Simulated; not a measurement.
# InSi2NH8 at 3 levels of theory: results, times and hardware

InSi2NH8 (SMILES [SiH3][NH][InH][SiH3]) has 12 atoms, and is taken here as neutral and with spin multiplicity 1. A run at the CCSD(T)/def2-SVP level (116 basis functions) finished in 18 s, on 2 threads of an Arm Neoverse V1. Every run below took under a minute.

Neighbour distances include: In–Si 2.57 Å, In–N 2.05 Å, Si–N 1.73 Å, In–H 1.72 Å. Single points, computed with an electronic-structure code. Settings: core potential. Each one ran with 2 threads of an Arm Neoverse V1.

| Method | Basis | Energy (hartree) | Correlation energy (hartree) | Wall time | Notes |
| --- | --- | --- | --- | --- | --- |
| MP2 | def2-TZVPP (277 functions) | −827.01132 | −0.76481 | 18 s | 15 frozen orbitals |
| CCSD(T) | def2-SVP (116 functions) | −826.51121 | −0.54811 | 18 s | 15 frozen orbitals |

No cost ratio is given, since the runs differ in settings.

Another geometry was used too. Neighbour distances include: In–Si 2.59 Å, In–N 2.07 Å, Si–N 1.72 Å, In–H 1.77 Å. Single point, run with an electronic-structure code. Settings: def2-SVP (116 functions); no search from other starts; core potential. r²SCAN-D4 took 4.2 s on 2 threads of an Arm Neoverse V1. Result: energy −828.43681 hartree, HOMO–LUMO gap 3.84 eV.

The CCSD(T)/def2-SVP run was launched with `dft run input.yaml --threads 2 --pin off --max-ram 5220MiB --events-out events.jsonl --progress --plain --runs-dir runs`.

Each time is the wall time of a single run on a host shared with other jobs, which makes it rough. The program was a development build of December 2026, and later builds may differ in speed. Unless noted, its times include a search for a lower state from other starts. The results hold for the settings shown, and need not be converged.
